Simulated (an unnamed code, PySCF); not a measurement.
How long does CCSD(T) take for C5H5ClS?

C5H5ClS (SMILES Cc1ccsc1Cl) has 12 atoms, and is taken here as neutral and with spin multiplicity 1. A run at the CCSD(T)/def2-SVP level (131 basis functions) took 14 s in the unnamed code, on 4 threads of an Arm Neoverse V2.

Neighbour distances: C–Cl 1.71 Å, C–S 1.72 to 1.73 Å, C–C 1.35 to 1.49 Å, C–H 1.07 to 1.09 Å. NMR calculations, computed with PySCF 2.14.0 (with in-house routines). Settings: density fitting.

Method   Basis                     Mean C shielding (ppm)  Mean H shielding (ppm)  HOMO–LUMO gap (eV)  Notes
LDA      3-21G (81 functions)      110.0                   28.53                   4.37                continuum solvent, chloroform
HCTH407  pcSseg-1 (158 functions)  77.1                    27.55                   4.20                also field gradients and a triplet excitation
PBE0     pcSseg-1 (158 functions)  74.9                    27.51                   6.06                also field gradients

No ratio to LDA/3-21G is drawn for PBE0/pcSseg-1, since the runs differ in hardware and settings.

Another geometry was used too. Neighbour distances: C–Cl 1.72 Å, C–S 1.73 to 1.74 Å, C–C 1.38 to 1.50 Å, C–H 1.10 to 1.11 Å. Single points, computed with the unnamed code. Each one ran with 4 threads of an Arm Neoverse V2.

Method   Basis                       Energy (hartree)  Correlation energy (hartree)  Wall time  Notes
MP2      def2-TZVPP (309 functions)  −1050.52367       −1.17565                      7.2 s      15 frozen orbitals
CCSD(T)  def2-SVP (131 functions)    −1049.86480       −1.02754                      14 s       15 frozen orbitals

No cost ratio is given, since the runs differ in settings.

Neighbour distances: C–Cl 1.71 Å, C–S 1.72 to 1.73 Å, C–C 1.35 to 1.49 Å, C–H 1.07 to 1.09 Å. Single point, run with the unnamed code. Settings: def2-SVP (131 functions); no search from other starts. r²SCAN-D4 took 11 s on 2 threads of an AMD EPYC (Zen 3). Result: energy −1051.34331 hartree, HOMO–LUMO gap 4.46 eV.

The CCSD(T)/def2-SVP run was launched with:
    dft run input.yaml --threads 4 --pin off --max-ram 7830MiB --events-out events.jsonl --progress --plain --runs-dir runs

Each time is the wall time of a single run on a host shared with other jobs, which makes it rough. The unnamed code was a development build of December 2026, and later builds may differ in speed. Unless noted, its times include a search for a lower state from other starts. Results belong to these settings; their convergence is not shown here.
